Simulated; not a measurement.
# CoNi5Al6 at 3 levels of theory: results, times and hardware

The system is a crystal of composition CoNi5Al6. A run at the r²SCAN level (12 atoms, 14×14×4 k mesh) needed 5.0 min, on 4 threads of an Intel Xeon Platinum 8375C (Ice Lake).

Cell: 12 atoms, space group P4/mmm, edges of 2.885, 2.885 and 17.353 Å, angles of 90°, 12.04 Å³ per atom. Single points with forces, stress and populations, run with an electronic-structure code. Settings: spin-polarised.

| Method | Basis | k mesh | Gap (eV) | Pressure (GPa) | Largest force (eV/Å) | Net moment (μB) | Wall time | Hardware | Notes |
| --- | --- | --- | --- | --- | --- | --- | --- | --- | --- |
| LDA | PAW, 420 eV | 14×14×4 | none | −10.5 | 0.039 | 0.12 | 2.4 min | 4 threads, Intel Xeon Platinum 8488C (Sapphire Rapids) | also bands on a path, DOS and fields on a grid |
| PBE | PAW, 420 eV | 8×8×2 | none | 0.0 | 0.034 | 0.27 | 38 s | 4 threads, Intel Xeon Platinum 8488C (Sapphire Rapids) |  |
| r²SCAN | PAW, 500 eV | 14×14×4 | none | −4.8 | 0.131 | 0.88 | 5.0 min | 4 threads, Intel Xeon Platinum 8375C (Ice Lake) | also bands on a path and DOS |

No ratio to PBE is drawn for r²SCAN, since the runs differ in hardware and settings.

The r²SCAN run was launched with `dft run input.yaml --threads 4 --pin off --max-ram 8192MiB --backend cpu --events-out ev --progress --plain --runs-dir out`.

Times are wall-clock times, each measured once on a host shared with other jobs, which makes it rough. The program was a development build of December 2026, and later builds may differ in speed. With spin, its times can include a search for a lower state. Some runs may not have reached the lowest state. Results belong to these settings; their convergence is not shown here.
